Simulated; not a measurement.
CH8AlBOSi at 8 levels of theory: results, times and hardware

CH8AlBOSi (SMILES CO[SiH2][BH][AlH2]) has 13 atoms, and is taken here as neutral and with spin multiplicity 1. A run at the CCSD(T)/def2-TZVPP level (289 basis functions) needed 3.0 min, on 4 threads of an Arm Neoverse V1. Every run below took under five minutes.

Neighbour distances include: Si–O 1.65 Å, B–Si 2.00 Å, Al–B 2.11 Å, C–O 1.41 Å. Single points, computed with an electronic-structure code. Each run used 4 threads of an Arm Neoverse V1.

Method     Basis                       Energy (hartree)  Correlation energy (hartree)  HOMO–LUMO gap (eV)  Dipole (D)  Wall time  Notes
PBE-D4     def2-TZVPP (289 functions)  −674.47151        –                             2.28                1.33        3.3 s      also forces
r²SCAN-D4  def2-TZVPP (289 functions)  −674.80714        –                             2.78                1.39        6.0 s      also forces
B3LYP-D4   def2-TZVPP (289 functions)  −675.01945        –                             4.07                1.45        6.0 s      also forces
PBE0-D4    def2-TZVPP (289 functions)  −674.54163        –                             4.41                –           3.7 s
ωB97X-V    def2-TZVPP (289 functions)  −674.81871        –                             8.91                –           10 s
B2PLYP     def2-TZVPP (289 functions)  −674.58703        –                             –                   –           7.0 s      13 frozen orbitals
MP2        def2-QZVPP (551 functions)  −673.75217        −0.75927                      –                   –           29 s       13 frozen orbitals
CCSD(T)    def2-TZVPP (289 functions)  −673.76973        −0.79996                      –                   –           3.0 min    13 frozen orbitals

With matching settings and hardware, r²SCAN-D4/def2-TZVPP took about 1.8 times as long as PBE-D4/def2-TZVPP, and B3LYP-D4/def2-TZVPP about 1.8 times. No ratio to PBE-D4/def2-TZVPP is drawn for the other higher levels, since the runs differ in settings.

The CCSD(T)/def2-TZVPP run was launched with:
    dft run in.yaml --threads 4 --pin off --events-out ev --progress --plain --max-ram 10444MiB

Times are wall-clock times, each measured once on a host shared with other jobs, which makes it rough. The program was a development build of December 2026, and later builds may differ in speed. Unless noted, its times include a search for a lower state from other starts. Results belong to these settings; their convergence is not shown here.
